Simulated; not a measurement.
# The cost of calculations on C5H10O2

C5H10O2 has 17 atoms, and is taken here with a charge of +1 and with spin multiplicity 2. A run at the r²SCAN-D4/def2-TZVPP level (357 basis functions) needed 20 s, on one NVIDIA H100 GPU and 2 threads of an AMD EPYC 7R13 (Zen 3).

Neighbour distances: C–O 1.41 Å, C–C 1.52 Å, C–H 1.09 to 1.10 Å. Single points, run with an electronic-structure code. Settings: def2-TZVPP (357 functions); unrestricted. Each run used one NVIDIA H100 GPU and 2 threads of an AMD EPYC 7R13 (Zen 3).

| Method | Energy (hartree) | Wall time |
| --- | --- | --- |
| PBE-D4 | −346.37371 | 14 s |
| r²SCAN-D4 | −346.59408 | 20 s |

No cost ratio is given, because of searches for a lower state.

Another geometry was used too. Neighbour distances: C–O 1.29 to 1.30 Å, C–C 1.39 to 1.40 Å, C–H 1.00 to 1.01 Å. The geometry need not be a minimum. Single point with forces, run with an electronic-structure code. Settings: STO-3G (45 functions); unrestricted. ωB97 took 12 s on 2 threads of an AMD EPYC 7R13 (Zen 3). Result: energy −342.05129 hartree.

The r²SCAN-D4/def2-TZVPP run was launched with `dft run in.yaml --threads 2 --pin off --events-out ev --progress --plain --max-ram 32768MiB --backend cuda --devices 0, --max-vram 18GiB`.

Times are wall-clock times, each measured once on a shared host, where other jobs can slow it. Other jobs may have used the GPU too. The times of the program are those of a development build of December 2026. Unless noted, its times include a search for a lower state from other starts. Results belong to these settings; their convergence is not shown here.
